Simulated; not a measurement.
# Timings for C16H18CrF12N2O4: PBE, PBE0 and more

C16H18CrF12N2O4 has 53 atoms, and is taken here as neutral and with spin multiplicity 3, which need not be its ground state. A run at the PBE0-D4/def2-SVP level (597 basis functions) needed 9.0 s, on one NVIDIA H100 GPU and 2 threads of an AMD EPYC 7R13 (Zen 3), building on an earlier run.

Neighbour distances include: Cr–O 1.91 to 1.93 Å, Cr–N 2.16 to 2.17 Å, C–F 1.34 to 1.35 Å, C–O 1.28 to 1.29 Å. Single points, computed with an electronic-structure code. Settings: def2-SVP (597 functions); unrestricted; no search from other starts; density fitting; started from an earlier run. Each run used one NVIDIA H100 GPU and 2 threads of an AMD EPYC 7R13 (Zen 3).

| Method | Energy (hartree) | Wall time |
| --- | --- | --- |
| BLYP-D4 | −3271.64680 | 9.0 s |
| PBE-D4 | −3269.45539 | 6.0 s |
| r²SCAN-D4 | −3270.89630 | 10 s |
| HF | −3259.56000 | 7.0 s |
| PBE0-D4 | −3269.48359 | 9.0 s |
| r²SCANh-D4 | −3270.75243 | 16 s |

No ratio to PBE-D4 is drawn for r²SCAN-D4, PBE0-D4 or r²SCANh-D4, because of a start from an earlier run. ⟨S²⟩ of the unrestricted determinant reaches 3.18, against 2.00 for a pure spin state.

The PBE0-D4 run was launched with `dft run in.yaml --threads 2 --pin off --events-out ev --progress --plain --max-ram 22528MiB --backend cuda --devices 0, --max-vram 18GiB`.

Each time is the wall time of a single run on a shared host, where other jobs can slow it. Other jobs may have used the GPU too. The times of the program are those of a development build of December 2026. Results belong to these settings; their convergence is not shown here.
